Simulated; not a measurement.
# How long does B3LYP take for K4?

K4 has 4 atoms, and is taken here with a charge of +1 and with spin multiplicity 4, which need not be its ground state. A geometry optimisation at the B3LYP/def2-TZVP level (132 basis functions) finished in 29 s, on 4 threads of an Arm Neoverse V2. Every run below took under a minute.

Neighbour distances at the start: K–K 4.13 to 4.68 Å. Geometry optimisation, run with an electronic-structure code. Settings: def2-TZVP (132 functions); unrestricted; no search from other starts. B3LYP took 29 s on 4 threads of an Arm Neoverse V2. Result: energy −2399.58684 hartree.

The geometry is the same as at the start above. Single point with forces, run with an electronic-structure code. Settings: def2-TZVPP (132 functions); unrestricted; no search from other starts. PBE0 took 7.0 s on 4 threads of an Arm Neoverse V2. Result: energy −2398.84682 hartree.

The B3LYP/def2-TZVP run was launched with `dft run in.yaml --threads 4 --pin off --events-out ev --progress --plain --max-ram 3916MiB`.

Each time is the wall time of a single run on a shared host, where other jobs can slow it. The program was a development build of December 2026, and later builds may differ in speed. The results hold for the settings shown, and need not be converged.
